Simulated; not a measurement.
# Timings for C4H6O4S: r²SCAN, CCSD(T) and more

C4H6O4S (SMILES O=C(O)C1CS(=O)(=O)C1) has 15 atoms, and is taken here as neutral and with spin multiplicity 1. A run at the CCSD(T)/def2-SVP level (160 basis functions) took 27 s, on 4 threads of an AMD EPYC 9R45 (Zen 5).

Neighbour distances include: S–O 1.48 Å, C–S 1.86 Å, C–O 1.21 to 1.35 Å, C–C 1.53 to 1.55 Å. Single points, run with an electronic-structure code. Each one ran with 4 threads of an AMD EPYC 9R45 (Zen 5).

| Method | Basis | Energy (hartree) | Correlation energy (hartree) | Wall time | Notes |
| --- | --- | --- | --- | --- | --- |
| MP2 | def2-TZVPP (374 functions) | −853.88446 | −1.78931 | 5.7 s | 13 frozen orbitals |
| CCSD(T) | def2-SVP (160 functions) | −852.87149 | −1.51388 | 27 s | 13 frozen orbitals |

No ratio is drawn from the two times, since the runs differ in settings.

Another geometry was used too. Neighbour distances include: S–O 1.43 Å, C–S 1.83 Å, C–O 1.20 to 1.33 Å, C–C 1.52 to 1.53 Å. Single point, computed with an electronic-structure code. Settings: def2-SVP (160 functions); no search from other starts. r²SCAN-D4 took 1.0 s on 4 threads of an AMD EPYC 9R45 (Zen 5). Result: energy −854.33001 hartree.

The CCSD(T)/def2-SVP run was launched with `dft run input.yaml --threads 4 --pin off --max-ram 7830MiB --events-out events.jsonl --progress --plain --runs-dir runs`.

Each time is the wall time of a single run on a shared host, where other jobs can slow it. The program was a development build of December 2026, and later builds may differ in speed. Unless noted, its times include a search for a lower state from other starts. The results hold for the settings shown, and need not be converged.
